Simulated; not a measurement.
The cost of calculations on AgSiNH5

AgSiNH5 has 8 atoms, and is taken here with a charge of +1 and with spin multiplicity 1. A run at the CCSD(T)/def2-TZVPPD level (226 basis functions) needed 31 s, on 4 threads of an AMD EPYC 9R45 (Zen 5).

Neighbour distances: Ag–N 2.18 Å, Si–N 1.82 Å, Si–H 1.48 Å, N–H 1.02 Å. Single points, computed with an electronic-structure code. Settings: core potential. Each run used 4 threads of an AMD EPYC 9R45 (Zen 5).

Method     Basis                        Energy (hartree)  Correlation energy (hartree)  HOMO–LUMO gap (eV)  Wall time  Notes
PBE-D4     def2-TZVPPD (226 functions)  −493.84584        –                             –                   0.65 s
revPBE-D4  def2-TZVPPD (226 functions)  −494.05200        –                             –                   0.65 s
B97M-V     def2-TZVPPD (226 functions)  −493.96316        –                             –                   2.1 s
r²SCAN-D4  def2-TZVPPD (226 functions)  −494.04656        –                             –                   1.1 s
HSE06-D4   def2-TZVPPD (226 functions)  −493.85801        –                             –                   0.90 s
PBE0-D4    def2-TZVPPD (226 functions)  −493.86899        –                             5.63                0.80 s
ωB97M-V    def2-TZVPPD (226 functions)  −493.94356        –                             –                   2.0 s
B2PLYP     def2-TZVPPD (226 functions)  −493.81086        –                             –                   1.6 s      6 frozen orbitals
MP2        def2-QZVPPD (392 functions)  −493.38900        −1.09879                      –                   4.1 s      6 frozen orbitals
CCSD(T)    def2-TZVPPD (226 functions)  −493.30499        −1.02794                      –                   31 s       6 frozen orbitals

At the same numerical settings on the same kind of machine, ωB97M-V/def2-TZVPPD took about as long as B97M-V/def2-TZVPPD, B2PLYP/def2-TZVPPD about 0.76 times as long and CCSD(T)/def2-TZVPPD about 15 times as long. A ratio under one can come from fewer iterations or a quieter host. No ratio to B97M-V/def2-TZVPPD is drawn for HSE06-D4/def2-TZVPPD, PBE0-D4/def2-TZVPPD or MP2/def2-QZVPPD, because of different settings or a very short run.

The CCSD(T)/def2-TZVPPD run was launched with:
    dft run in.yaml --threads 4 --pin off --events-out ev --progress --plain --max-ram 9574MiB

Each time is the wall time of a single run on a host shared with other jobs, which makes it rough. The times of the program are those of a development build of December 2026. Unless noted, its times include a search for a lower state from other starts. Results belong to these settings; their convergence is not shown here.
